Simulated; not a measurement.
# How long does r²SCAN take for CaZnGe?

The system is a crystal of composition CaZnGe. A relaxation of cell and atoms at the r²SCAN level (6 atoms, 12×12×6 k mesh) finished in 2.3 min, on 1 thread of an Arm Neoverse V2.

Starting cell: 6 atoms, space group P6_3/mmc, edges of 4.256, 4.256 and 8.287 Å, angles of 90°, 90° and 120°, 21.67 Å³ per atom. Relaxations of cell and atoms, computed with an electronic-structure code. Settings: a 12×12×6 k mesh; no spin polarisation.
- PBE-D3(BJ) (plane waves to 420 eV with PAW): 1.7 min on 1 thread of an Intel Xeon Platinum 8559C (Emerald Rapids); relaxed volume 20.91 Å³/atom, no gap
- r²SCAN (plane waves to 500 eV with PAW): 2.3 min on 1 thread of an Arm Neoverse V2; relaxed volume 21.62 Å³/atom, no gap

No ratio is drawn from the two times, since the runs differ in hardware and settings.

The r²SCAN run was launched with `dft run input.yaml --threads 1 --pin off --max-ram 2560MiB --backend cpu --events-out ev --progress --plain --runs-dir out`.

Each time is the wall time of a single run on a shared host, where other jobs can slow it. The program was a development build of December 2026, and later builds may differ in speed. The results hold for the settings shown, and need not be converged.
